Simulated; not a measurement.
# Ge2HOF at 2 levels of theory: results, times and hardware

Ge2HOF (SMILES [OH][Ge]#[Ge][F]) has 5 atoms, and is taken here as neutral and with spin multiplicity 1. A run at the r²SCAN-D4/def2-SVP level (97 basis functions) took 0.93 s, on 2 threads of an Intel Xeon 6975P-C (Granite Rapids).

Neighbour distances: Ge–Ge 2.54 Å, Ge–F 1.87 Å, Ge–O 1.84 Å, O–H 0.96 Å. Single points, run with an electronic-structure code. Hardware for each run: 2 threads of an Intel Xeon 6975P-C (Granite Rapids).
- r²SCAN-D4 (def2-SVP, 97 functions; no search from other starts): 0.93 s; energy −4328.94555 hartree, HOMO–LUMO gap 1.35 eV
- HF (STO-3G, 47 functions): 0.22 s; energy −4275.87833 hartree

No cost ratio is given, since the runs differ in settings.

The r²SCAN-D4/def2-SVP run was launched with `dft run input.yaml --threads 2 --pin off --max-ram 4350MiB --events-out events.jsonl --progress --plain --runs-dir runs`.

Times are wall-clock times, each measured once on a host shared with other jobs, which makes it rough. The program was a development build of December 2026, and later builds may differ in speed. Unless noted, its times include a search for a lower state from other starts. Results belong to these settings; their convergence is not shown here.
